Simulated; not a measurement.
# How long does r²SCAN take for C3H3GaMg?

C3H3GaMg has 8 atoms, and is taken here as neutral and with spin multiplicity 1. A run at the r²SCAN-D4/def2-SVP level (107 basis functions) took 3.0 s, on 2 threads of an Arm Neoverse V1. Every run below took under ten seconds.

Neighbour distances: Ga–C 2.20 to 2.25 Å, Mg–C 2.14 Å, C–C 1.30 to 1.44 Å, C–H 1.09 to 1.10 Å. Single points, run with an electronic-structure code. Each run used 2 threads of an Arm Neoverse V1.

| Method | Basis | Energy (hartree) | Wall time | Notes |
| --- | --- | --- | --- | --- |
| r²SCAN-D4 | def2-SVP (107 functions) | −2240.44903 | 3.0 s | no search from other starts |
| HF | STO-3G (45 functions) | −2211.72289 | 0.85 s |  |

No ratio is drawn from the two times, since the runs differ in settings.

The r²SCAN-D4/def2-SVP run was launched with `dft run input.yaml --threads 2 --pin off --max-ram 4350MiB --events-out events.jsonl --progress --plain --runs-dir runs`.

Times are wall-clock times, each measured once on a shared host, where other jobs can slow it. The program was a development build of December 2026, and later builds may differ in speed. Unless noted, its times include a search for a lower state from other starts. The results hold for the settings shown, and need not be converged.
